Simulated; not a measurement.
# Timings for Sr3BN3: PBEsol and r²SCAN

The system is a crystal of composition Sr3BN3. A relaxation of cell and atoms at the r²SCAN+rVV10 level (7 atoms, 4×6×4 k mesh) finished in 2.4 min, on 4 threads of an Arm Neoverse V2. Every run below took under five minutes.

Starting cell: 7 atoms, space group Pm, edges of 6.284, 3.911 and 7.335 Å, angles of 90°, 118.1° and 90°, 22.71 Å³ per atom. Relaxation of cell and atoms, run with an electronic-structure code. Further output: fields on a grid. Settings: plane waves to 500 eV with PAW; a 4×6×4 k mesh; no spin polarisation. r²SCAN+rVV10 took 2.4 min on 4 threads of an Arm Neoverse V2. Result: relaxed volume 23.09 Å³/atom, gap 0.05 eV.

Starting cell: 7 atoms, space group Pm, edges of 6.375, 3.872 and 6.700 Å, angles of 90°, 90.6° and 90°, 23.63 Å³ per atom. Relaxation of cell and atoms, computed with an electronic-structure code. Settings: plane waves to 420 eV with PAW; a 4×6×4 k mesh; no spin polarisation. PBEsol took 3.7 min on 4 threads of an Arm Neoverse V2. Result: relaxed volume 22.71 Å³/atom, no gap.

The r²SCAN+rVV10 run was launched with `dft run input.yaml --threads 4 --pin off --max-ram 4608MiB --backend cpu --events-out ev --progress --plain --runs-dir out`.

Times are wall-clock times, each measured once on a host shared with other jobs, which makes it rough. The program was a development build of December 2026, and later builds may differ in speed. Gaps are read on the k mesh, which can miss the band edges. Results belong to these settings; their convergence is not shown here.
